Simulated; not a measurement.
# AgGeH4SO: results and run times by method

AgGeH4SO has 8 atoms, and is taken here with a charge of +1 and with spin multiplicity 1. A run at the r²SCAN-D4/def2-SVP level (115 basis functions) needed 2.2 s, on 2 threads of an Arm Neoverse V2. Every run below took under ten seconds.

Neighbour distances: Ag–S 2.46 Å, Ge–S 2.08 Å, Ag–H 1.95 Å, O–H 0.97 Å. No bond of normal length joins AgGeHS, H2O and H, which come within 0.88 Å. Single points, run with an electronic-structure code. Hardware for each run: 2 threads of an Arm Neoverse V2.

| Method | Basis | Energy (hartree) | Wall time | Notes |
| --- | --- | --- | --- | --- |
| r²SCAN-D4 | def2-SVP (115 functions) | −2699.09923 | 2.2 s | no search from other starts; core potential |
| HF | STO-3G (63 functions) | −7667.42775 | 1.8 s |  |

No cost ratio is given, since the runs differ in settings.

The r²SCAN-D4/def2-SVP run was launched with `dft run input.yaml --threads 2 --pin off --max-ram 4350MiB --events-out events.jsonl --progress --plain --runs-dir runs`.

Times are wall-clock times, each measured once on a host shared with other jobs, which makes it rough. The program was a development build of December 2026, and later builds may differ in speed. Unless noted, its times include a search for a lower state from other starts. The results hold for the settings shown, and need not be converged.
